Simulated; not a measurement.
# SiNH6: results and run times by method

SiNH6 has 8 atoms, and is taken here with a charge of +1 and with spin multiplicity 1. A run at the CCSD(T)/def2-TZVPP level (157 basis functions) finished in 9.5 s, on 2 threads of an Arm Neoverse V1. Every run below took under ten seconds.

Neighbour distances: Si–N 1.99 Å, Si–H 1.51 Å, N–H 1.02 Å. No bond of normal length joins SiNH4, H and H, which come within 0.80 Å. Single points, run with an electronic-structure code. Settings: def2-TZVPP (157 functions). Each one ran with 2 threads of an Arm Neoverse V1.

| Method | Energy (hartree) | Correlation energy (hartree) | HOMO–LUMO gap (eV) | Wall time | Notes |
| --- | --- | --- | --- | --- | --- |
| PBE-D4 | −347.34697 | – | – | 1.2 s |  |
| r²SCAN-D4 | −347.50399 | – | – | 2.1 s |  |
| B3LYP-D4 | −347.60354 | – | – | 1.6 s |  |
| PBE0-D4 | −347.37904 | – | 6.00 | 1.5 s |  |
| ωB97M-V | −347.50899 | – | – | 4.8 s |  |
| CCSD(T) | −347.01150 | −0.40727 | – | 9.5 s | 6 frozen orbitals |

With matching settings and hardware, r²SCAN-D4 took about 1.8 times as long as PBE-D4, ωB97M-V about 4.0 times and CCSD(T) about 7.9 times.

The CCSD(T) run was launched with `dft run in.yaml --threads 2 --pin off --events-out ev --progress --plain --max-ram 4352MiB`.

Each time is the wall time of a single run on a host shared with other jobs, which makes it rough. The program was a development build of December 2026, and later builds may differ in speed. Unless noted, its times include a search for a lower state from other starts. Results belong to these settings; their convergence is not shown here.
